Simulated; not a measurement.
# What MP2 and CCSD(T) cost for CH3GeMg

CH3GeMg (SMILES [CH2]1[MgH][Ge]1) has 6 atoms, and is taken here as neutral and with spin multiplicity 2. A run at the CCSD(T)/def2-SVP level (79 basis functions) took 27 s, on 1 thread of an Arm Neoverse V1. Every run below took under a minute.

Neighbour distances include: Mg–Ge 2.82 Å, Ge–C 1.91 Å, Mg–C 2.25 Å, Mg–H 1.71 Å. Single points, run with an electronic-structure code. Settings: unrestricted. Each one ran with 1 thread of an Arm Neoverse V1.

| Method | Basis | Energy (hartree) | Correlation energy (hartree) | Wall time | Notes |
| --- | --- | --- | --- | --- | --- |
| MP2 | def2-TZVPP (153 functions) | −2315.13574 | −0.59809 | 20 s | 11 frozen orbitals |
| CCSD(T) | def2-SVP (79 functions) | −2314.58083 | −0.42461 | 27 s | 11 frozen orbitals |

No cost ratio is given, since the runs differ in settings.

The CCSD(T)/def2-SVP run was launched with `dft run input.yaml --threads 1 --pin off --max-ram 2610MiB --events-out events.jsonl --progress --plain --runs-dir runs`.

Times are wall-clock times, each measured once on a shared host, where other jobs can slow it. The program was a development build of December 2026, and later builds may differ in speed. Unless noted, its times include a search for a lower state from other starts. The results hold for the settings shown, and need not be converged.
